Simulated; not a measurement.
# LaCd11 at 2 levels of theory: results, times and hardware

The system is a periodic cell of composition LaCd11. A relaxation of cell and atoms at the r²SCAN level (36 atoms, 4×4×4 k mesh) took 18 min, on 4 threads of an Arm Neoverse N1.

Starting cell: 36 atoms, space group Pm-3m, edges of 9.380 Å, angles of 90°, 22.93 Å³ per atom. Relaxations of cell and atoms, run with an electronic-structure code. Settings: a 4×4×4 k mesh; no spin polarisation.

| Method | Basis | Relaxed volume (Å³/atom) | Gap (eV) | Wall time | Hardware |
| --- | --- | --- | --- | --- | --- |
| PBE | PAW, 420 eV | 23.68 | none | 12 min | 4 threads, Intel Xeon at 2.5 GHz (Skylake/Cascade Lake) |
| r²SCAN | PAW, 500 eV | 22.83 | none | 18 min | 4 threads, Arm Neoverse N1 |

No ratio is drawn from the two times, since the runs differ in hardware and settings.

The r²SCAN run was launched with `dft run input.yaml --threads 4 --pin off --max-ram 8192MiB --backend cpu --events-out ev --progress --plain --runs-dir out`.

Times are wall-clock times, each measured once on a shared host, where other jobs can slow it. The times of the program are those of a development build of December 2026. Results belong to these settings; their convergence is not shown here.
